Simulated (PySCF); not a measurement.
# What PBE and B3LYP cost for C2H7AlF2O

C2H7AlF2O (SMILES FC[O+]([AlH3-])CF) has 13 atoms, and is taken here as neutral and with spin multiplicity 1. An NMR calculation at the B3LYP/pcSseg-1 level (144 basis functions) finished in 8.9 s in PySCF, on 1 thread of an Intel Xeon 6975P-C (Granite Rapids). Every run below took under a minute.

Neighbour distances include: Al–O 2.05 Å, C–F 1.35 Å, C–O 1.41 Å, Al–H 1.60 Å. NMR calculations, computed with PySCF 2.14.0 (with in-house routines). Settings: pcSseg-1 (144 functions); density fitting.
- OPBE: 12 s on 1 thread of an Intel Xeon 6975P-C (Granite Rapids); mean C shielding 86.5 ppm, mean H shielding 26.02 ppm, HOMO–LUMO gap 5.97 eV
- PBE: 12 s on 1 thread of an Intel Xeon 6975P-C (Granite Rapids); mean C shielding 76.8 ppm, mean H shielding 25.88 ppm, HOMO–LUMO gap 5.75 eV
- B3LYP: 8.9 s on 1 thread of an Intel Xeon 6975P-C (Granite Rapids); mean C shielding 78.2 ppm, mean H shielding 26.26 ppm, HOMO–LUMO gap 7.45 eV
- PBE0: 13 s on 1 thread of an Arm Neoverse V1; mean C shielding 84.7 ppm, mean H shielding 26.12 ppm, HOMO–LUMO gap 7.83 eV

At the same numerical settings on the same kind of machine, B3LYP took about 0.74 times as long as PBE. A ratio under one can come from fewer iterations or a quieter host. No ratio to PBE is drawn for PBE0, since the runs differ in hardware.

Times are wall-clock times, each measured once on a host shared with other jobs, which makes it rough. Results belong to these settings; their convergence is not shown here.
